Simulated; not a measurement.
# How long does PBE0 take for Ag2F2?

Ag2F2 has 4 atoms, and is taken here as neutral and with spin multiplicity 1. A run at the PBE0-D4/def2-TZVPD level (160 basis functions) finished in 1.6 s, on 4 threads of an Arm Neoverse V2, building on an earlier run. Every run below took under ten seconds.

Neighbour distances: Ag–Ag 2.70 Å, Ag–F 2.08 Å. Single points, run with an electronic-structure code. Settings: def2-TZVPD (160 functions); no search from other starts; core potential; started from an earlier run. Each run used 4 threads of an Arm Neoverse V2.
- PBE-D4: 1.2 s; energy −493.56143 hartree, HOMO–LUMO gap 0.28 eV
- r²SCAN-D4: 2.1 s; energy −493.73069 hartree, HOMO–LUMO gap 0.61 eV
- PBE0-D4: 1.6 s; energy −493.50561 hartree, HOMO–LUMO gap 2.56 eV

No ratio to PBE-D4 is drawn for r²SCAN-D4 or PBE0-D4, because of a start from an earlier run.

The PBE0-D4 run was launched with `dft run in.yaml --threads 4 --pin off --events-out ev --progress --plain --max-ram 3916MiB`.

Each time is the wall time of a single run on a host shared with other jobs, which makes it rough. The times of the program are those of a development build of December 2026. The results hold for the settings shown, and need not be converged.
